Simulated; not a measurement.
# How long does CCSD(T) take for AlSnH3BrF?

AlSnH3BrF has 7 atoms, and is taken here as neutral and with spin multiplicity 1. A run at the CCSD(T)/def2-TZVPP level (213 basis functions) finished in 2.9 min, on 4 threads of a virtual AMD Turin. Every run below took under five minutes.

Neighbour distances include: Sn–Br 2.84 Å, Al–Sn 2.72 Å, Sn–F 1.93 Å, Al–Br 2.42 Å. Single points, run with an electronic-structure code. Settings: core potential. Hardware for each run: 4 threads of a virtual AMD Turin.

| Method | Basis | Energy (hartree) | Correlation energy (hartree) | HOMO–LUMO gap (eV) | Dipole (D) | Wall time | Notes |
| --- | --- | --- | --- | --- | --- | --- | --- |
| LDA | def2-TZVPP (213 functions) | −3127.06712 | – | 3.59 | – | 1.8 s |  |
| revPBE-D4 | def2-TZVPP (213 functions) | −3132.42532 | – | 3.73 | – | 2.3 s |  |
| B97M-V | def2-TZVPP (213 functions) | −3132.12348 | – | 4.04 | – | 6.0 s |  |
| r²SCAN-D4 | def2-TZVPP (213 functions) | −3132.67412 | – | 4.10 | 2.41 | 4.5 s | also forces |
| HSE06-D4 | def2-TZVPP (213 functions) | −3132.16615 | – | 4.66 | – | 4.0 s |  |
| PBE0-D4 | def2-TZVPP (213 functions) | −3132.17375 | – | 5.40 | – | 3.3 s |  |
| r²SCAN0-D4 | def2-TZVPP (213 functions) | −3132.62374 | – | 5.67 | – | 5.5 s |  |
| B2PLYP | def2-TZVPP (213 functions) | −3131.90803 | – | – | – | 8.5 s | 19 frozen orbitals |
| MP2 | def2-QZVPP (388 functions) | −3130.57055 | −1.49811 | – | – | 23 s | 19 frozen orbitals |
| RPA@PBE | def2-TZVPP (213 functions) | −3130.35831 | −1.42108 | – | – | 6.5 s | 19 frozen orbitals |
| CCSD(T) | def2-TZVPP (213 functions) | −3129.98849 | −0.97996 | – | – | 2.9 min | 19 frozen orbitals |

At the same numerical settings on the same kind of machine, B2PLYP/def2-TZVPP took about 4.8 times as long as LDA/def2-TZVPP, RPA@PBE/def2-TZVPP about 3.7 times and CCSD(T)/def2-TZVPP about 100 times. No ratio to LDA/def2-TZVPP is drawn for r²SCAN-D4/def2-TZVPP or MP2/def2-QZVPP, since the runs differ in settings.

Each time is the wall time of a single run on a shared host, where other jobs can slow it. The program was a development build of December 2026, and later builds may differ in speed. Unless noted, its times include a search for a lower state from other starts. The results hold for the settings shown, and need not be converged.
